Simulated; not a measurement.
# Timings for Cu2Zn: PBE, PBE0 and more

Cu2Zn has 3 atoms, and is taken here as neutral and with spin multiplicity 1. A run at the PBE0-D4/def2-TZVPD level (147 basis functions) took 2.2 s, on 4 threads of an Arm Neoverse V2, building on an earlier run. Every run below took under ten seconds.

Neighbour distances: Cu–Zn 2.55 to 2.56 Å, Cu–Cu 2.31 Å. Single points, run with an electronic-structure code. Settings: def2-TZVPD (147 functions); no search from other starts; started from an earlier run. Hardware for each run: 4 threads of an Arm Neoverse V2.

| Method | Energy (hartree) | HOMO–LUMO gap (eV) | Wall time |
| --- | --- | --- | --- |
| PBE-D4 | −5059.70206 | 0.39 | 1.4 s |
| r²SCAN-D4 | −5060.39296 | 0.64 | 3.2 s |
| PBE0-D4 | −5059.69747 | 1.71 | 2.2 s |

No ratio to PBE-D4 is drawn for r²SCAN-D4 or PBE0-D4, because of a start from an earlier run.

The PBE0-D4 run was launched with `dft run in.yaml --threads 4 --pin off --events-out ev --progress --plain --max-ram 3916MiB`.

Times are wall-clock times, each measured once on a host shared with other jobs, which makes it rough. The program was a development build of December 2026, and later builds may differ in speed. The results hold for the settings shown, and need not be converged.
